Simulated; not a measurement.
# What LDA and MP2 cost for C8H22B2

C8H22B2 has 32 atoms, and is taken here as neutral and with spin multiplicity 1. A run at the MP2/def2-SVP level (250 basis functions) needed 5.5 s, on 4 threads of an AMD EPYC 7B13 (Zen 3), building on an earlier run. Every run below took under a minute.

Neighbour distances include: C–C 1.54 Å, B–C 1.60 to 1.61 Å, B–B 1.83 Å, C–H 1.11 Å. Single points, computed with an electronic-structure code. Settings: no search from other starts. Each run used 4 threads of an AMD EPYC 7B13 (Zen 3).

| Method | Basis | Energy (hartree) | Correlation energy (hartree) | HOMO–LUMO gap (eV) | Wall time | Notes |
| --- | --- | --- | --- | --- | --- | --- |
| LDA | def2-TZVP (442 functions) | −364.31877 | – | 5.23 | 4.6 s | started from an earlier run |
| BLYP-D4 | def2-TZVP (442 functions) | −367.74572 | – | 5.52 | 7.5 s | started from an earlier run |
| r²SCAN-D4 | def2-TZVP (442 functions) | −367.70747 | – | 5.97 | 12 s | started from an earlier run |
| HF | 6-31G (134 functions) | −364.95241 | – | 15.00 | 1.5 s |  |
| B3LYP-D4 | 6-31G (134 functions) | −367.78043 | – | 7.48 | 3.0 s |  |
| PBE0-D4 | def2-TZVP (442 functions) | −367.49298 | – | 7.70 | 15 s | started from an earlier run |
| MP2 | def2-SVP (250 functions) | −366.23391 | −1.37522 | – | 5.5 s | 10 frozen orbitals; started from an earlier run |

On like hardware and at like settings, B3LYP-D4/6-31G took about 2.0 times as long as HF/6-31G. No ratio to HF/6-31G is drawn for PBE0-D4/def2-TZVP or MP2/def2-SVP, since the runs differ in settings.

The MP2/def2-SVP run was launched with `dft run in.yaml --threads 4 --pin off --events-out ev --progress --plain --max-ram 6963MiB`.

Times are wall-clock times, each measured once on a shared host, where other jobs can slow it. The program was a development build of December 2026, and later builds may differ in speed. The results hold for the settings shown, and need not be converged.
